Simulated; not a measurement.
# The cost of calculations on C10H28Si11

C10H28Si11 has 49 atoms, and is taken here with a charge of −1 and with spin multiplicity 2. A run at the PBE0-D4/def2-TZVP level (885 basis functions) finished in 26 s, on one NVIDIA H100 GPU and 2 threads of an AMD EPYC 7R13 (Zen 3). Every run below took under a minute.

Neighbour distances: Si–C 1.89 to 1.92 Å, Si–H 1.51 Å, C–H 1.11 Å. Single points, run with an electronic-structure code. Settings: def2-TZVP (885 functions); unrestricted; no search from other starts; density fitting. Each run used one NVIDIA H100 GPU and 2 threads of an AMD EPYC 7R13 (Zen 3).
- PBE-D4 (started from an earlier run): 16 s; energy −3580.76754 hartree
- HF (started from an earlier run): 12 s; energy −3573.65835 hartree
- PBE0-D4: 26 s; energy −3581.15095 hartree

No ratio to PBE-D4 is drawn for PBE0-D4, since the runs differ in settings. The highest filled level lies above zero in at least one run, where the extra charge is then held only by the finite basis.

The PBE0-D4 run was launched with `dft run in.yaml --threads 2 --pin off --events-out ev --progress --plain --max-ram 32768MiB --backend cuda --devices 0, --max-vram 18GiB`.

Times are wall-clock times, each measured once on a shared host, where other jobs can slow it. Other jobs may have used the GPU too. The program was a development build of December 2026, and later builds may differ in speed. The results hold for the settings shown, and need not be converged.
